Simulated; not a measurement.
# Timings for IrCuB: PBE and r²SCAN

The system is a crystal of composition IrCuB. A relaxation of cell and atoms at the r²SCAN level (12 atoms, 5×5×5 k mesh) needed 92 s, on 4 threads of an Intel Xeon Platinum 8488C (Sapphire Rapids).

Starting cell: 12 atoms, space group Fdd2, edges of 5.943, 5.436 and 6.623 Å, angles of 58.1°, 50.9° and 71°, 11.74 Å³ per atom. Relaxation of cell and atoms, computed with an electronic-structure code. Settings: plane waves to 500 eV with PAW (an earlier set); a 5×5×5 k mesh; no spin polarisation. r²SCAN took 92 s on 4 threads of an Intel Xeon Platinum 8488C (Sapphire Rapids). Result: relaxed volume 11.71 Å³/atom, no gap.

Cell: 12 atoms, space group Fdd2, edges of 5.943, 5.436 and 6.623 Å, angles of 58.1°, 50.9° and 71°, 11.74 Å³ per atom. Single point with forces and stress, run with an electronic-structure code. Settings: plane waves to 420 eV with PAW; a 6×6×6 k mesh; no spin polarisation. PBE took 11 s on 4 threads of an Intel Xeon Platinum 8375C (Ice Lake). Result: no gap, pressure 3.6 GPa, largest force 0.332 eV/Å.

The r²SCAN run was launched with `dft run input.yaml --threads 4 --pin off --max-ram 10240MiB --backend cpu --events-out ev --progress --plain --runs-dir out`.

Times are wall-clock times, each measured once on a shared host, where other jobs can slow it. The times of the program are those of a development build of December 2026. Results belong to these settings; their convergence is not shown here.
